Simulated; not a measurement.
# How long does HSE06 take for Ga64CAs63?

The system is a supercell of composition Ga64CAs63 with a charge of −1 per cell. A run at the HSE06 level (128 atoms, 1×1×1 shifted k mesh) needed 5.8 min, on one NVIDIA GB300 GPU and 8 threads of an Arm Neoverse V2. Every run below took under ten minutes.

Cell: 128 atoms, edges of 16.009 Å, angles of 60°, 22.67 Å³ per atom. Single point with forces, populations and analysis of states, computed with an electronic-structure code. Settings: plane waves to 420 eV with PAW; a 1×1×1 shifted k mesh; no spin polarisation; symmetry off. HSE06 took 5.8 min on one NVIDIA GB300 GPU and 8 threads of an Arm Neoverse V2. Result: largest force 0.042 eV/Å.

At one k point in this cell, the results of HSE06 may be off.

Starting cell: 128 atoms, edges of 16.009 Å, angles of 60°, 22.67 Å³ per atom. Its atoms' positions may differ from those above. Relaxation of the atoms, run with an electronic-structure code. Further output: populations. Settings: plane waves to 420 eV with PAW; a 1×1×1 shifted k mesh; no spin polarisation; symmetry off. PBEsol took 37 s on one NVIDIA GB300 GPU and 8 threads of an Arm Neoverse V2. Result: gap 0.96 eV.

The HSE06 run was launched with `dft run in.yaml --threads 8 --pin off --max-ram 118750MiB --runs-dir r --events-out ev --progress --plain --backend cuda --devices 0,`.

Each time is the wall time of a single run on a shared host, where other jobs can slow it. Other jobs may have used the GPU too. The times of the program are those of a development build of December 2026. Gaps lie between the cell's highest filled and lowest empty level on the k mesh. The results hold for the settings shown, and need not be converged.
